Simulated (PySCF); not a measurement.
# What ωB97X-D and PBE0 cost for C8H16OP

C8H16OP (SMILES C=C(C)[P+]1(C)CCOCC1) has 26 atoms, and is taken here with a charge of +1 and with spin multiplicity 1. An NMR calculation at the PBE0/pcSseg-1 level (257 basis functions) took 82 s in PySCF, on 1 thread of an Arm Neoverse V1.

Neighbour distances: C–P 1.80 to 1.82 Å, C–O 1.40 to 1.41 Å, C–C 1.34 to 1.54 Å, C–H 1.09 to 1.11 Å. NMR calculations, computed with PySCF 2.14.0 (with in-house routines). Settings: pcSseg-1 (257 functions); density fitting. Hardware for each run: 1 thread of an Arm Neoverse V1.

| Method | Mean C shielding (ppm) | Mean H shielding (ppm) | HOMO–LUMO gap (eV) | Wall time | Notes |
| --- | --- | --- | --- | --- | --- |
| PBE0 | 123.7 | 28.02 | 6.86 | 82 s | continuum solvent, chloroform |
| ωB97X-D | 123.9 | 28.20 | 10.49 | 1.8 min |  |

No cost ratio is given, since the runs differ in settings.

Each time is the wall time of a single run on a shared host, where other jobs can slow it. Results belong to these settings; their convergence is not shown here.
